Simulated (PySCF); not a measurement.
# C7H4ClNS at 2 levels of theory: results, times and hardware

C7H4ClNS (SMILES Clc1nc2ccccc2s1) has 14 atoms, and is taken here as neutral and with spin multiplicity 1. A TDDFT calculation at the B3LYP/def2-SVPD level (246 basis functions) took 2.0 min in PySCF, on 1 thread of an Intel Xeon at 2.5 GHz.

Neighbour distances include: C–Cl 1.71 Å, C–S 1.74 to 1.76 Å, C–N 1.28 to 1.38 Å, C–C 1.39 to 1.42 Å. TDDFT calculation with polarisability, computed with PySCF 2.14.0 (with in-house routines). Settings: def2-SVPD (246 functions); density fitting; continuum solvent, acetonitrile. B3LYP (6 singlets) took 2.0 min on 1 thread of an Intel Xeon at 2.5 GHz. Result: lowest singlet excitation 4.61 eV, HOMO–LUMO gap 5.33 eV.

The geometry is the same as above. NMR calculation, run with PySCF 2.14.0 (with in-house routines). Settings: pcSseg-1 (204 functions); density fitting; continuum solvent, water. PBE0 took 82 s on 1 thread of an Intel Xeon at 2.5 GHz. Result: mean C shielding 43.9 ppm, mean H shielding 23.17 ppm, HOMO–LUMO gap 5.78 eV.

Each time is the wall time of a single run on a host shared with other jobs, which makes it rough. Results belong to these settings; their convergence is not shown here.
